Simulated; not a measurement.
# What PBE0 and CCSD(T) cost for CH6FSiSn

CH6FSiSn has 10 atoms, and is taken here with a charge of +1 and with spin multiplicity 1. A run at the CCSD(T)/def2-SVP level (102 basis functions) finished in 5.7 s, on 2 threads of an Intel Xeon 6975P-C (Granite Rapids).

Neighbour distances include: Sn–F 2.31 Å, Sn–C 2.20 Å, Si–F 1.74 Å, Si–H 1.49 Å. Single points, computed with an electronic-structure code. Settings: core potential. Each run used 2 threads of an Intel Xeon 6975P-C (Granite Rapids).

| Method | Basis | Energy (hartree) | Correlation energy (hartree) | HOMO–LUMO gap (eV) | Wall time | Notes |
| --- | --- | --- | --- | --- | --- | --- |
| PBE0 | def2-TZVPD (230 functions) | −644.94548 | – | 4.20 | 4.8 s | also forces |
| MP2 | def2-TZVPP (238 functions) | −643.83001 | −0.84825 | – | 3.9 s | 11 frozen orbitals |
| CCSD(T) | def2-SVP (102 functions) | −643.27978 | −0.57843 | – | 5.7 s | 11 frozen orbitals |

No ratio to PBE0/def2-TZVPD is drawn for MP2/def2-TZVPP or CCSD(T)/def2-SVP, since the runs differ in settings.

The CCSD(T)/def2-SVP run was launched with `dft run input.yaml --threads 2 --pin off --max-ram 4350MiB --events-out events.jsonl --progress --plain --runs-dir runs`.

Times are wall-clock times, each measured once on a shared host, where other jobs can slow it. The times of the program are those of a development build of December 2026. Unless noted, its times include a search for a lower state from other starts. The results hold for the settings shown, and need not be converged.
